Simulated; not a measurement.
# CH6O2S2Si at 2 levels of theory: results, times and hardware

CH6O2S2Si (SMILES OC[SiH](O)SS) has 12 atoms, and is taken here as neutral and with spin multiplicity 1. A geometry optimisation at the B3LYP/def2-SVP level (126 basis functions) needed 61 s, on 2 threads of an Arm Neoverse V2.

Neighbour distances at the start include: S–S 2.04 Å, Si–S 2.16 Å, Si–O 1.65 Å, Si–C 1.85 Å. Geometry optimisations, run with an electronic-structure code.

| Method | Basis | Energy (hartree) | Dipole (D) | Wall time | Hardware | Notes |
| --- | --- | --- | --- | --- | --- | --- |
| B3LYP | def2-SVP (126 functions) | −1277.66162 | 1.42 | 61 s | 2 threads, Arm Neoverse V2 |  |
| PBE0 | STO-3G (48 functions) | −1262.74732 | 1.79 | 65 s | 1 thread, Intel Xeon 6975P-C (Granite Rapids) | unrestricted |

No ratio is drawn from the two times, since the runs differ in hardware and settings.

The B3LYP/def2-SVP run was launched with `dft run input.yaml --threads 2 --pin off --max-ram 3072MiB --backend cpu --events-out ev --progress --plain --runs-dir out`.

Times are wall-clock times, each measured once on a shared host, where other jobs can slow it. The program was a development build of December 2026, and later builds may differ in speed. Unless noted, its times include a search for a lower state from other starts. Results belong to these settings; their convergence is not shown here.
